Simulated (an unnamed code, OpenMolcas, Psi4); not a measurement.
# The cost of calculations on CH3S2

CH3S2 (SMILES CS[S]) has 6 atoms, and is taken here as neutral and with spin multiplicity 2.

Neighbour distances: S–S 1.94 Å, C–S 1.80 Å, C–H 1.09 Å. Single points, computed with Psi4 1.11. Settings: unrestricted.

| Method | Basis | Energy (hartree) | Correlation energy (hartree) | Dipole (D) | Wall time | Hardware | Notes |
| --- | --- | --- | --- | --- | --- | --- | --- |
| BP86 | 6-31G* (56 functions) | −836.31779 | – | 2.74 | 17 s | 1 thread, Intel Xeon Platinum 8488C (Sapphire Rapids) | also forces |
| r²SCAN | pcseg-2 (140 functions) | −836.25631 | – | 2.67 | 2.5 min | 1 thread, Intel Xeon Platinum 8375C (Ice Lake) |  |
| HF | def2-SVP (65 functions) | −834.37933 | – | 2.22 | 4.5 s | 1 thread, Intel Xeon Platinum 8488C (Sapphire Rapids) | also forces |
| B3LYP | 6-31G* (59 functions) | −836.27610 | – | 2.68 | 15 s | 1 thread, Intel Xeon Platinum 8375C (Ice Lake) | Cartesian functions |
| PBE0 | def2-SVP (65 functions) | −835.66970 | – | 2.46 | 20 s | 1 thread, Intel Xeon Platinum 8375C (Ice Lake) |  |
| ωB97M-V | def2-SVPD (98 functions) | −835.93954 | – | 2.57 | 90 s | 1 thread, Intel Xeon 6975P-C (Granite Rapids) |  |
| B2PLYP | def2-SVPD (98 functions) | −835.68553 | – | – | 20 s | 1 thread, Intel Xeon 6975P-C (Granite Rapids) | 11 frozen orbitals; density fitting for correlation |
| MP2 | def2-TZVP (123 functions) | −835.19953 | −0.49109 | – | 26 s | 1 thread, Intel Xeon Platinum 8175M (Skylake) | 11 frozen orbitals |
| CCSD(T) | 3-21G (41 functions) | −830.70822 | −0.22684 | – | 12 s | 1 thread, AMD EPYC 7R43 (Zen 3) | 11 frozen orbitals |

No ratio to BP86/6-31G* is drawn for the higher levels, since the runs differ in hardware and settings.

The geometry is the same as above. Single points, run with OpenMolcas 26.06. Each run used 1 thread of an Intel Xeon 6975P-C (Granite Rapids).

| Method | Basis | Energy (hartree) | Dipole (D) | Notes |
| --- | --- | --- | --- | --- |
| PBE | def2-SVPD (98 functions) | −835.61398 | 2.60 | unrestricted; also forces |
| r²SCAN | def2-SVPD (98 functions) | −835.93212 | 2.65 | unrestricted; also forces |
| HF | def2-SVPD (98 functions) | −834.39318 | 2.38 | unrestricted; also forces |
| B3LYP | def2-SVPD (98 functions) | −836.04461 | 2.56 | unrestricted; also forces |
| CCSD(T) | 3-21G (41 functions) | −830.70822 | – | 11 frozen orbitals; restricted open-shell |

Neighbour distances: S–S 1.94 Å, C–S 1.80 Å, C–H 1.09 Å. Single points, run with the unnamed code. Settings: unrestricted. Each run used 4 threads of an Intel Xeon Platinum 8259CL (Cascade Lake).

| Method | Basis | Energy (hartree) | Correlation energy (hartree) | Notes |
| --- | --- | --- | --- | --- |
| PBE-D4 | def2-TZVPP | −835.93630 | – |  |
| r²SCAN-D4 | def2-TZVPP | −836.24859 | – |  |
| B3LYP-D4 | def2-TZVPP | −836.37028 | – |  |
| B2PLYP | def2-TZVPP | −836.03132 | – | 11 frozen orbitals |
| MP2 | def2-QZVPP (276 functions) | −835.28187 | −0.54714 | 11 frozen orbitals |
| CCSD(T) | def2-TZVPP | −835.28471 | −0.57499 | 11 frozen orbitals |

No ratio to PBE-D4/def2-TZVPP is drawn for the higher levels, because of different settings or searches for a lower state.

The MP2/def2-QZVPP run was launched with `dft run input.yaml --threads 4 --pin off --max-ram 10240MiB --backend cpu --events-out ev --progress --plain --runs-dir out`.

Times are wall-clock times, each measured once on a host shared with other jobs, which makes it rough. The results hold for the settings shown, and need not be converged.
